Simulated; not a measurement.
# C4H5Cl3: results and run times by method

C4H5Cl3 (SMILES ClCC=CC(Cl)Cl) has 12 atoms, and is taken here as neutral and with spin multiplicity 1. A run at the CCSD(T)/def2-SVP level (135 basis functions) needed 15 s, on 4 threads of an Arm Neoverse V2. Every run below took under a minute.

Neighbour distances: C–Cl 1.80 to 1.82 Å, C–C 1.35 to 1.49 Å, C–H 1.10 to 1.11 Å. Single points, computed with an electronic-structure code. Hardware for each run: 4 threads of an Arm Neoverse V2.

| Method | Basis | Energy (hartree) | Correlation energy (hartree) | Wall time | Notes |
| --- | --- | --- | --- | --- | --- |
| MP2 | def2-TZVPP (320 functions) | −1534.17307 | −1.22635 | 7.2 s | 19 frozen orbitals |
| CCSD(T) | def2-SVP (135 functions) | −1533.34397 | −1.04740 | 15 s | 19 frozen orbitals |

No cost ratio is given, since the runs differ in settings.

Another geometry was used too. Neighbour distances: C–Cl 1.78 to 1.80 Å, C–C 1.33 to 1.48 Å, C–H 1.08 to 1.09 Å. Single point, computed with an electronic-structure code. Settings: def2-SVP (135 functions); no search from other starts. r²SCAN-D4 took 1.5 s on 4 threads of an Arm Neoverse V2. Result: energy −1535.28049 hartree.

The CCSD(T)/def2-SVP run was launched with `dft run input.yaml --threads 4 --pin off --max-ram 7830MiB --events-out events.jsonl --progress --plain --runs-dir runs`.

Each time is the wall time of a single run on a host shared with other jobs, which makes it rough. The program was a development build of December 2026, and later builds may differ in speed. Unless noted, its times include a search for a lower state from other starts. The results hold for the settings shown, and need not be converged.
